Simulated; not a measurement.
# Timings for LiBa32O32: PBEsol and HSE06

The system is a supercell of composition LiBa32O32. A run at the HSE06 level (65 atoms, 1×1×1 shifted k mesh) needed 79 s, on one NVIDIA GB300 GPU and 8 threads of an Arm Neoverse V2. Every run below took under five minutes.

Cell: 65 atoms, edges of 10.981 Å, angles of 90°, 20.37 Å³ per atom. Single point with forces, populations and analysis of states, run with an electronic-structure code. Settings: plane waves to 420 eV with PAW; a 1×1×1 shifted k mesh; spin-polarised; symmetry off. HSE06 took 79 s on one NVIDIA GB300 GPU and 8 threads of an Arm Neoverse V2. Result: gap 0.30 eV, largest force 0.036 eV/Å, net moment 1.00 μB.

At one k point in this cell, the results of HSE06 may be off.

Starting cell: 65 atoms, edges of 10.981 Å, angles of 90°, 20.37 Å³ per atom. Its atoms' positions may differ from those above. Relaxation of the atoms, run with an electronic-structure code. Further output: populations. Settings: plane waves to 420 eV with PAW; a 1×1×1 shifted k mesh; spin-polarised; symmetry off. PBEsol took 13 s on one NVIDIA GB300 GPU and 8 threads of an Arm Neoverse V2. Result: gap 0.10 eV, net moment 1.00 μB.

The HSE06 run was launched with `dft run in.yaml --threads 8 --pin off --max-ram 118750MiB --runs-dir r --events-out ev --progress --plain --backend cuda --devices 0,`.

Each time is the wall time of a single run on a shared host, where other jobs can slow it. Other jobs may have used the GPU too. The program was a development build of December 2026, and later builds may differ in speed. With spin, its times can include a search for a lower state. Gaps lie between the cell's highest filled and lowest empty level on the k mesh. Some runs may not have reached the lowest state. The results hold for the settings shown, and need not be converged.
